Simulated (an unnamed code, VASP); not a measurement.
# BaBe2Te3: PBEsol and r²SCAN

The system is a crystal of composition BaBe2Te3. A relaxation of cell and atoms at the r²SCAN+rVV10 level (6 atoms, 6×6×2 k mesh) took 3.1 min in the unnamed code, on 2 threads of an Intel Xeon at 2.5 GHz (Skylake/Cascade Lake).

Starting cell: 6 atoms, space group P-3m1, edges of 4.034, 4.034 and 10.634 Å, angles of 90°, 90° and 120°, 24.98 Å³ per atom. Relaxation of cell and atoms, computed with the unnamed code. Settings: plane waves to 500 eV with PAW; a 6×6×2 k mesh; no spin polarisation. r²SCAN+rVV10 took 3.1 min on 2 threads of an Intel Xeon at 2.5 GHz (Skylake/Cascade Lake). Result: relaxed volume 25.88 Å³/atom, no gap.

The cell is the same as at the start above. Single point with forces and stress, run with VASP 6.6.1. Settings: plane waves to 600 eV with PAW (Ba_sv, Be, Te); a 6×6×2 k mesh; no spin polarisation; PBEsol. Result: no gap, pressure 0.4 GPa, largest force 0.070 eV/Å.

The r²SCAN+rVV10 run was launched with `dft run input.yaml --threads 2 --pin off --max-ram 2211MiB --backend cpu --events-out ev --progress --plain --runs-dir out`.

Each time is the wall time of a single run on a shared host, where other jobs can slow it. The times of the unnamed code are those of a development build of December 2026. Results belong to these settings; their convergence is not shown here.
